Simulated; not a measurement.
C2H4FNOSi: results and run times by method

C2H4FNOSi (SMILES O[SiH]1CN=C1F) has 10 atoms, and is taken here as neutral and with spin multiplicity 1. A run at the CCSD(T)/def2-TZVPP level (253 basis functions) took 2.7 min, on 4 threads of an Arm Neoverse V2. Every run below took under five minutes.

Neighbour distances include: Si–O 1.64 Å, Si–C 1.88 to 1.89 Å, C–F 1.32 Å, C–N 1.27 to 1.49 Å. Single points, computed with an electronic-structure code. Each one ran with 4 threads of an Arm Neoverse V2.

Method      Basis                       Energy (hartree)  Correlation energy (hartree)  HOMO–LUMO gap (eV)  Dipole (D)  Wall time  Notes
LDA         def2-TZVPP (253 functions)  −594.60106        –                             4.04                –           1.1 s
revPBE-D4   def2-TZVPP (253 functions)  −597.94732        –                             4.18                –           1.7 s
B97M-V      def2-TZVPP (253 functions)  −597.93810        –                             4.76                –           7.5 s
r²SCAN-D4   def2-TZVPP (253 functions)  −597.90246        –                             4.62                2.51        3.9 s      also forces
HSE06-D4    def2-TZVPP (253 functions)  −597.61269        –                             5.78                –           2.7 s
PBE0-D4     def2-TZVPP (253 functions)  −597.63374        –                             6.56                –           2.5 s
r²SCAN0-D4  def2-TZVPP (253 functions)  −597.85459        –                             6.88                –           4.3 s
PBE-QIDH    def2-TZVPP (253 functions)  −597.49768        –                             –                   –           5.0 s      10 frozen orbitals
MP2         def2-QZVPP (475 functions)  −597.12104        −1.20270                      –                   –           20 s       10 frozen orbitals
RPA@PBE     def2-TZVPP (253 functions)  −597.56712        −1.74747                      –                   –           5.5 s      10 frozen orbitals
CCSD(T)     def2-TZVPP (253 functions)  −597.08159        −1.18638                      –                   –           2.7 min    10 frozen orbitals

At the same numerical settings on the same kind of machine, PBE-QIDH/def2-TZVPP took about 4.6 times as long as LDA/def2-TZVPP, RPA@PBE/def2-TZVPP about 5.0 times and CCSD(T)/def2-TZVPP about 150 times. No ratio to LDA/def2-TZVPP is drawn for r²SCAN-D4/def2-TZVPP or MP2/def2-QZVPP, since the runs differ in settings.

The CCSD(T)/def2-TZVPP run was launched with:
    dft run in.yaml --threads 4 --pin off --events-out ev --progress --plain --max-ram 10444MiB

Each time is the wall time of a single run on a host shared with other jobs, which makes it rough. The program was a development build of December 2026, and later builds may differ in speed. Unless noted, its times include a search for a lower state from other starts. The results hold for the settings shown, and need not be converged.
